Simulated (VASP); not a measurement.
# How long does r²SCAN take for Si2Sb2Te?

The system is a crystal of composition Si2Sb2Te. A run at the r²SCAN level (10 atoms, 6×6×6 k mesh) took 9.6 min in VASP, with 4 MPI ranks on an AMD EPYC 9R45 (Zen 5). Every run below took under ten minutes.

Cell: 10 atoms, space group Cmc2_1, edges of 7.137, 7.137 and 6.866 Å, angles of 90°, 90° and 60.9°, 30.55 Å³ per atom. Single points with forces and stress, computed with VASP 6.6.1. Settings: plane waves to 520 eV with PAW (Sb, Si, Te); no spin polarisation.
- PBE (4×4×4 mesh): 2.1 min with 1 MPI rank on an Intel Xeon Platinum 8375C (Ice Lake); gap 0.06 eV, pressure 0.0 GPa, largest force 0.019 eV/Å
- PBEsol (6×6×4 mesh): 3.8 min with 4 MPI ranks on an Intel Xeon Platinum 8259CL (Cascade Lake); no gap, pressure −1.9 GPa, largest force 0.073 eV/Å
- r²SCAN (6×6×6 mesh): 9.6 min with 4 MPI ranks on an AMD EPYC 9R45 (Zen 5); gap 0.19 eV, pressure −1.1 GPa, largest force 0.227 eV/Å

No ratio to PBE is drawn for r²SCAN, since the runs differ in hardware and settings. A busy host probably lengthened the run of PBE.

The r²SCAN run was launched with `mpirun -np 4 vasp_std > vasp.out`.

Each time is the wall time of a single run on a host shared with other jobs, which makes it rough. Gaps are read on the k mesh, which can miss the band edges. The results hold for the settings shown, and need not be converged.
